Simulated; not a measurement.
Timings for C4H12BNO: r²SCAN, CCSD(T) and more

C4H12BNO (SMILES CCNBOCC) has 19 atoms, and is taken here as neutral and with spin multiplicity 1. A run at the CCSD(T)/def2-SVP level (158 basis functions) took 85 s, on 4 threads of an Arm Neoverse N1. Every run below took under five minutes.

Neighbour distances include: C–O 1.41 Å, C–N 1.45 Å, B–O 1.37 Å, C–C 1.52 to 1.53 Å. Single points, computed with an electronic-structure code. Hardware for each run: 4 threads of an Arm Neoverse N1.

Method   Basis                       Energy (hartree)  Correlation energy (hartree)  Wall time  Notes
MP2      def2-TZVPP (385 functions)  −313.91226        −1.24698                      16 s       7 frozen orbitals
CCSD(T)  def2-SVP (158 functions)    −313.43593        −1.12153                      85 s       7 frozen orbitals

No ratio is drawn from the two times, since the runs differ in settings.

Another geometry was used too. Neighbour distances include: C–O 1.40 Å, C–N 1.44 Å, B–O 1.36 Å, C–C 1.53 Å. Single point, run with an electronic-structure code. Settings: def2-SVP (158 functions); no search from other starts. r²SCAN-D4 took 3.3 s on 4 threads of an Arm Neoverse N1. Result: energy −314.13646 hartree.

The CCSD(T)/def2-SVP run was launched with:
    dft run input.yaml --threads 4 --pin off --max-ram 7830MiB --events-out events.jsonl --progress --plain --runs-dir runs

Times are wall-clock times, each measured once on a host shared with other jobs, which makes it rough. The times of the program are those of a development build of December 2026. Unless noted, its times include a search for a lower state from other starts. The results hold for the settings shown, and need not be converged.
